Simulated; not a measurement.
# Pt3TlO4: results and run times by method

The system is a crystal of composition Pt3TlO4. A relaxation of cell and atoms at the r²SCAN level (16 atoms, 4×4×4 k mesh) needed 3.7 min, on 1 thread of an Arm Neoverse N1. Every run below took under five minutes.

Starting cell: 16 atoms, space group Fm-3m, edges of 6.917 Å, angles of 60°, 14.63 Å³ per atom. Relaxation of cell and atoms, run with an electronic-structure code. Settings: plane waves to 500 eV with PAW; a 4×4×4 k mesh; no spin polarisation. r²SCAN took 3.7 min on 1 thread of an Arm Neoverse N1. Result: relaxed volume 14.20 Å³/atom, gap 1.81 eV.

Starting cell: 16 atoms, space group Fm-3m, edges of 6.861 Å, angles of 60°, 14.27 Å³ per atom. Relaxation of cell and atoms, run with an electronic-structure code. Settings: plane waves to 420 eV with PAW; a 4×4×4 k mesh; no spin polarisation. PBE took 44 s on 1 thread of an Arm Neoverse V1. Result: relaxed volume 14.63 Å³/atom, gap 1.40 eV.

The r²SCAN run was launched with `dft run input.yaml --threads 1 --pin off --max-ram 2560MiB --backend cpu --events-out ev --progress --plain --runs-dir out`.

Each time is the wall time of a single run on a host shared with other jobs, which makes it rough. The program was a development build of December 2026, and later builds may differ in speed. Gaps are read on the k mesh, which can miss the band edges. Results belong to these settings; their convergence is not shown here.
